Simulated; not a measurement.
C3H10InNO: results and run times by method

C3H10InNO has 16 atoms, and is taken here with a charge of +1 and with spin multiplicity 2. A run at the CCSD(T)/def2-TZVPP level (345 basis functions) needed 1.9 min, on one NVIDIA H100 GPU and 2 threads of an AMD EPYC 7R13 (Zen 3).

Neighbour distances include: In–O 1.99 Å, In–N 2.00 Å, C–O 1.41 Å, C–C 1.52 Å. Single points, computed with an electronic-structure code. Settings: unrestricted; core potential. Each one ran with one NVIDIA H100 GPU and 2 threads of an AMD EPYC 7R13 (Zen 3).

Method     Basis                       Energy (hartree)  Correlation energy (hartree)  Wall time  Notes
PBE-D4     def2-TZVPP (345 functions)  −439.94940        –                             7.5 s
r²SCAN-D4  def2-TZVPP (345 functions)  −440.18326        –                             12 s
B3LYP-D4   def2-TZVPP (345 functions)  −440.33629        –                             4.8 s
PBE0-D4    def2-TZVPP (345 functions)  −439.95581        –                             6.0 s
ωB97M-V    def2-TZVPP (345 functions)  −440.05685        –                             9.6 s
B2PLYP     def2-TZVPP (345 functions)  −439.80600        –                             12 s       9 frozen orbitals
MP2        def2-QZVPP (667 functions)  −439.24453        −1.46185                      16 s       9 frozen orbitals
CCSD(T)    def2-TZVPP (345 functions)  −439.08332        −1.31436                      1.9 min    9 frozen orbitals

No ratio to PBE-D4/def2-TZVPP is drawn for the higher levels, because of different settings or searches for a lower state.

The CCSD(T)/def2-TZVPP run was launched with:
    dft run in.yaml --threads 2 --pin off --events-out ev --progress --plain --max-ram 22528MiB --backend cuda --devices 0, --max-vram 18GiB

Each time is the wall time of a single run on a shared host, where other jobs can slow it. Other jobs may have used the GPU too. The times of the program are those of a development build of December 2026. Unless noted, its times include a search for a lower state from other starts. The results hold for the settings shown, and need not be converged.
